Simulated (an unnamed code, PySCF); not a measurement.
# Timings for B4NH5: PBE and more

B4NH5 has 10 atoms, and is taken here as neutral and with spin multiplicity 3, which need not be its ground state.

Neighbour distances: B–N 1.54 to 1.70 Å, B–B 1.61 to 1.80 Å, N–H 1.02 Å, B–H 1.19 to 1.20 Å. Single points, run with the unnamed code. Settings: def2-TZVP (185 functions); unrestricted; no search from other starts. Each one ran with 4 threads of an Arm Neoverse V1.

| Method | Energy (hartree) | Wall time | Notes |
| --- | --- | --- | --- |
| PBE-D4 | −156.80316 | 2.5 s | started from an earlier run |
| r²SCAN-D4 | −156.93759 | 5.5 s | started from an earlier run |
| PBE0-D4 | −156.82999 | 3.6 s |  |

No ratio to PBE-D4 is drawn for r²SCAN-D4 or PBE0-D4, because of different settings or a start from an earlier run.

Another geometry was used too. Neighbour distances: B–N 1.50 to 1.66 Å, B–B 1.55 to 1.83 Å, N–H 1.01 Å, B–H 1.16 to 1.17 Å. Single point, computed with PySCF 2.14.0. Settings: 6-311++G(2d,2p) (185 functions); unrestricted MP2 (5 frozen orbitals). Result: energy −156.47570 hartree, correlation energy −0.56399 hartree.

The MP2/6-311++G(2d,2p) run was launched with `OMP_NUM_THREADS=1 python run.py`.

Times are wall-clock times, each measured once on a shared host, where other jobs can slow it. The unnamed code was a development build of December 2026, and later builds may differ in speed. The results hold for the settings shown, and need not be converged.
